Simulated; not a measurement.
# Timings for C6H24NiO6: PBE, RPA@PBE and more

C6H24NiO6 has 37 atoms, and is taken here with a charge of +2 and with spin multiplicity 3, which need not be its ground state. A run at the RPA@PBE/def2-TZVP level (561 basis functions) needed 8.5 s, on one NVIDIA H100 GPU and 2 threads of an AMD EPYC 7R13 (Zen 3), building on an earlier run. Every run below took under ten seconds.

Neighbour distances: Ni–O 2.07 to 2.10 Å, C–O 1.45 Å, O–H 0.98 Å, C–H 1.10 to 1.11 Å. Single points, run with an electronic-structure code. Settings: unrestricted; no search from other starts. Each run used one NVIDIA H100 GPU and 2 threads of an AMD EPYC 7R13 (Zen 3).

| Method | Basis | Energy (hartree) | Correlation energy (hartree) | Wall time | Notes |
| --- | --- | --- | --- | --- | --- |
| PBE-D4 | def2-TZVP (561 functions) | −2201.47700 | – | 4.6 s | density fitting; started from an earlier run; also forces |
| r²SCAN-D4 | def2-TZVP (561 functions) | −2202.16152 | – | 8.5 s | density fitting; started from an earlier run; also forces |
| HF | 6-31G (183 functions) | −2196.31811 | – | 1.7 s |  |
| B3LYP-D4 | 6-31G (183 functions) | −2201.93498 | – | 3.1 s |  |
| PBE0-D4 | def2-TZVP (561 functions) | −2201.53230 | – | 4.1 s | density fitting; started from an earlier run |
| B2PLYP | def2-TZVP (561 functions) | −2201.75906 | – | 9.0 s | 17 frozen orbitals; density fitting; started from an earlier run |
| MP2 | def2-TZVP (561 functions) | −2200.09356 | −3.02376 | 4.8 s | 17 frozen orbitals; started from an earlier run |
| RPA@PBE | def2-TZVP (561 functions) | −2201.61272 | −4.78860 | 8.5 s | 17 frozen orbitals; started from an earlier run |

No ratio to PBE-D4/def2-TZVP is drawn for the higher levels, because of different settings or a start from an earlier run.

The RPA@PBE/def2-TZVP run was launched with `dft run in.yaml --threads 2 --pin off --events-out ev --progress --plain --max-ram 31744MiB --backend cuda --devices 0, --max-vram 18GiB`.

Times are wall-clock times, each measured once on a host shared with other jobs, which makes it rough. Other jobs may have used the GPU too. The times of the program are those of a development build of December 2026. The results hold for the settings shown, and need not be converged.
